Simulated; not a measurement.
# What PBE and CCSD(T) cost for MgAlNH4

MgAlNH4 has 7 atoms, and is taken here as neutral and with spin multiplicity 1. A run at the CCSD(T)/def2-TZVPP level (161 basis functions) finished in 30 s, on 2 threads of an Arm Neoverse V1. Every run below took under a minute.

Neighbour distances include: Mg–Al 2.73 Å, Al–N 1.78 Å, Al–H 1.60 Å, Mg–H 1.72 Å. Single points, run with an electronic-structure code. Settings: def2-TZVPP (161 functions). Hardware for each run: 2 threads of an Arm Neoverse V1.

| Method | Energy (hartree) | Correlation energy (hartree) | HOMO–LUMO gap (eV) | Wall time | Notes |
| --- | --- | --- | --- | --- | --- |
| PBE-D4 | −499.37102 | – | – | 1.6 s |  |
| r²SCAN-D4 | −499.61384 | – | – | 3.2 s |  |
| B3LYP-D4 | −499.76080 | – | – | 2.7 s |  |
| PBE0-D4 | −499.41741 | – | 4.51 | 2.8 s |  |
| ωB97M-V | −499.64085 | – | – | 9.0 s |  |
| CCSD(T) | −498.89790 | −0.55018 | – | 30 s | 7 frozen orbitals |

On like hardware and at like settings, r²SCAN-D4 took about 1.9 times as long as PBE-D4, ωB97M-V about 5.5 times and CCSD(T) about 18 times.

The CCSD(T) run was launched with `dft run in.yaml --threads 2 --pin off --events-out ev --progress --plain --max-ram 4352MiB`.

Each time is the wall time of a single run on a shared host, where other jobs can slow it. The times of the program are those of a development build of December 2026. Unless noted, its times include a search for a lower state from other starts. The results hold for the settings shown, and need not be converged.
